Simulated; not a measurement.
CH9NOSi2: results and run times by method

CH9NOSi2 (SMILES N[SiH2][SiH2]CO) has 14 atoms, and is taken here as neutral and with spin multiplicity 1. A run at the CCSD(T)/def2-TZVPP level (303 basis functions) took 3.9 min, on 4 threads of an AMD EPYC 9R45 (Zen 5). Every run below took under five minutes.

Neighbour distances include: Si–Si 2.35 Å, Si–N 1.73 Å, Si–C 1.90 Å, C–O 1.42 Å. Single points, computed with an electronic-structure code. Each one ran with 4 threads of an AMD EPYC 9R45 (Zen 5).

Method     Basis                       Energy (hartree)  Correlation energy (hartree)  HOMO–LUMO gap (eV)  Dipole (D)  Wall time  Notes
PBE-D4     def2-TZVPP (303 functions)  −752.08237        –                             4.46                2.05        1.4 s      also forces
r²SCAN-D4  def2-TZVPP (303 functions)  −752.43729        –                             5.06                2.12        2.3 s      also forces
PBE0-D4    def2-TZVPP (303 functions)  −752.15201        –                             6.55                –           1.7 s
ωB97M-V    def2-TZVPP (303 functions)  −752.45912        –                             10.30               2.20        5.5 s      also forces
ωB97X-V    def2-TZVPP (303 functions)  −752.43849        –                             10.80               –           3.9 s
B2PLYP     def2-TZVPP (303 functions)  −752.20543        –                             –                   –           3.1 s      13 frozen orbitals
MP2        def2-QZVPP (581 functions)  −751.36307        −0.94714                      –                   –           14 s       13 frozen orbitals
CCSD(T)    def2-TZVPP (303 functions)  −751.36469        −0.97531                      –                   –           3.9 min    13 frozen orbitals

At the same numerical settings on the same kind of machine, r²SCAN-D4/def2-TZVPP took about 1.6 times as long as PBE-D4/def2-TZVPP, and ωB97M-V/def2-TZVPP about 3.8 times. No ratio to PBE-D4/def2-TZVPP is drawn for the other higher levels, since the runs differ in settings.

The CCSD(T)/def2-TZVPP run was launched with:
    dft run in.yaml --threads 4 --pin off --events-out ev --progress --plain --max-ram 10444MiB

Each time is the wall time of a single run on a shared host, where other jobs can slow it. The times of the program are those of a development build of December 2026. Unless noted, its times include a search for a lower state from other starts. Results belong to these settings; their convergence is not shown here.
